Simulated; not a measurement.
# Timings for C5H6N2Si: r²SCAN, CCSD(T) and more

C5H6N2Si (SMILES N#Cc1c[nH]c([SiH3])c1) has 14 atoms, and is taken here as neutral and with spin multiplicity 1. A run at the CCSD(T)/def2-SVP level (146 basis functions) took 86 s, on 2 threads of an Intel Xeon at 2.5 GHz (Skylake/Cascade Lake). Every run below took under five minutes.

Neighbour distances include: Si–C 1.87 Å, C–N 1.16 to 1.39 Å, C–C 1.39 to 1.43 Å, Si–H 1.49 Å. Single points, run with an electronic-structure code. Hardware for each run: 2 threads of an Intel Xeon at 2.5 GHz (Skylake/Cascade Lake).

| Method | Basis | Energy (hartree) | Correlation energy (hartree) | Wall time | Notes |
| --- | --- | --- | --- | --- | --- |
| MP2 | def2-TZVPP (343 functions) | −592.06085 | −1.29334 | 46 s | 12 frozen orbitals |
| CCSD(T) | def2-SVP (146 functions) | −591.48258 | −1.15397 | 86 s | 12 frozen orbitals |

No ratio is drawn from the two times, since the runs differ in settings.

Another geometry was used too. Neighbour distances include: Si–C 1.87 Å, C–N 1.15 to 1.37 Å, C–C 1.38 to 1.42 Å, Si–H 1.46 to 1.47 Å. Single point, run with an electronic-structure code. Settings: def2-SVP (146 functions); no search from other starts. r²SCAN-D4 took 6.0 s on 2 threads of an Intel Xeon at 2.5 GHz (Skylake/Cascade Lake). Result: energy −592.60018 hartree, HOMO–LUMO gap 5.05 eV.

The CCSD(T)/def2-SVP run was launched with `dft run input.yaml --threads 2 --pin off --max-ram 5220MiB --events-out events.jsonl --progress --plain --runs-dir runs`.

Each time is the wall time of a single run on a shared host, where other jobs can slow it. The program was a development build of December 2026, and later builds may differ in speed. Unless noted, its times include a search for a lower state from other starts. Results belong to these settings; their convergence is not shown here.
